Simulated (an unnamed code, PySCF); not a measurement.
# C4H8N2Si: results and run times by method

C4H8N2Si (SMILES Cc1cncn1[SiH3]) has 15 atoms, and is taken here as neutral and with spin multiplicity 1. A run at the CCSD(T)/def2-SVP level (142 basis functions) needed 68 s in the unnamed code, on 2 threads of an Intel Xeon at 2.5 GHz (Skylake/Cascade Lake).

Neighbour distances include: Si–N 1.78 Å, C–N 1.31 to 1.40 Å, C–C 1.38 to 1.49 Å, Si–H 1.49 Å. Single points, run with the unnamed code. Each one ran with 2 threads of an Intel Xeon at 2.5 GHz (Skylake/Cascade Lake).

| Method | Basis | Energy (hartree) | Correlation energy (hartree) | Wall time | Notes |
| --- | --- | --- | --- | --- | --- |
| MP2 | def2-TZVPP (340 functions) | −555.25998 | −1.17850 | 42 s | 11 frozen orbitals |
| CCSD(T) | def2-SVP (142 functions) | −554.73901 | −1.05566 | 68 s | 11 frozen orbitals |

No ratio is drawn from the two times, since the runs differ in settings.

Another geometry was used too. Neighbour distances include: Si–N 1.75 Å, C–N 1.29 to 1.38 Å, C–C 1.36 to 1.48 Å, Si–H 1.46 Å. TDDFT calculation with polarisability and fields on a grid, computed with PySCF 2.14.0 (with in-house routines). Settings: def2-SVPD (208 functions); density fitting; PBE0 (6 singlets and 2 triplets). Result: lowest singlet excitation 5.39 eV, HOMO–LUMO gap 6.43 eV.

Neighbour distances include: Si–N 1.75 Å, C–N 1.29 to 1.38 Å, C–C 1.36 to 1.48 Å, Si–H 1.46 Å. Single point, run with the unnamed code. Settings: def2-SVP (142 functions); no search from other starts. r²SCAN-D4 took 7.5 s on 2 threads of an Intel Xeon at 2.5 GHz (Skylake/Cascade Lake). Result: energy −555.77968 hartree, HOMO–LUMO gap 5.34 eV.

The CCSD(T)/def2-SVP run was launched with `dft run input.yaml --threads 2 --pin off --max-ram 5220MiB --events-out events.jsonl --progress --plain --runs-dir runs`.

Times are wall-clock times, each measured once on a host shared with other jobs, which makes it rough. The unnamed code was a development build of December 2026, and later builds may differ in speed. Unless noted, its times include a search for a lower state from other starts. The results hold for the settings shown, and need not be converged.
